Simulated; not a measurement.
# The cost of calculations on BSi2NH7Cl

BSi2NH7Cl (SMILES [SiH3]N([SiH3])BCl) has 12 atoms, and is taken here as neutral and with spin multiplicity 1. A run at the CCSD(T)/def2-TZVPP level (286 basis functions) finished in 2.0 min, on 4 threads of an Intel Xeon Platinum 8488C (Sapphire Rapids).

Neighbour distances include: B–Cl 1.77 Å, Si–N 1.76 Å, B–N 1.40 Å, Si–H 1.48 to 1.49 Å. Single points, computed with an electronic-structure code. Each run used 4 threads of an Intel Xeon Platinum 8488C (Sapphire Rapids).

| Method | Basis | Energy (hartree) | Correlation energy (hartree) | HOMO–LUMO gap (eV) | Dipole (D) | Wall time | Notes |
| --- | --- | --- | --- | --- | --- | --- | --- |
| LDA | def2-TZVPP (286 functions) | −1118.58026 | – | 5.49 | – | 1.3 s |  |
| BLYP-D4 | def2-TZVPP (286 functions) | −1123.14459 | – | 5.67 | – | 2.2 s |  |
| B97M-V | def2-TZVPP (286 functions) | −1122.91062 | – | 6.32 | – | 6.0 s |  |
| r²SCAN-D4 | def2-TZVPP (286 functions) | −1123.04335 | – | 6.24 | 1.41 | 4.2 s | also forces |
| CAM-B3LYP-D4 | def2-TZVPP (286 functions) | −1123.17005 | – | 10.30 | – | 4.1 s |  |
| HSE06-D4 | def2-TZVPP (286 functions) | −1122.65431 | – | 7.08 | – | 3.6 s |  |
| PBE0-D4 | def2-TZVPP (286 functions) | −1122.68118 | – | 7.86 | – | 3.6 s |  |
| PBE-QIDH | def2-TZVPP (286 functions) | −1122.41308 | – | – | – | 5.5 s | 17 frozen orbitals |
| MP2 | def2-QZVPP (534 functions) | −1121.61337 | −0.80980 | – | – | 25 s | 17 frozen orbitals |
| RPA@PBE | def2-TZVPP (286 functions) | −1122.02920 | −1.33046 | – | – | 4.6 s | 17 frozen orbitals |
| CCSD(T) | def2-TZVPP (286 functions) | −1121.61765 | −0.84930 | – | – | 2.0 min | 17 frozen orbitals |

With matching settings and hardware, PBE-QIDH/def2-TZVPP took about 4.2 times as long as LDA/def2-TZVPP, RPA@PBE/def2-TZVPP about 3.5 times and CCSD(T)/def2-TZVPP about 90 times. No ratio to LDA/def2-TZVPP is drawn for r²SCAN-D4/def2-TZVPP or MP2/def2-QZVPP, since the runs differ in settings.

The CCSD(T)/def2-TZVPP run was launched with `dft run in.yaml --threads 4 --pin off --events-out ev --progress --plain --max-ram 10444MiB`.

Times are wall-clock times, each measured once on a host shared with other jobs, which makes it rough. The times of the program are those of a development build of December 2026. Unless noted, its times include a search for a lower state from other starts. Results belong to these settings; their convergence is not shown here.
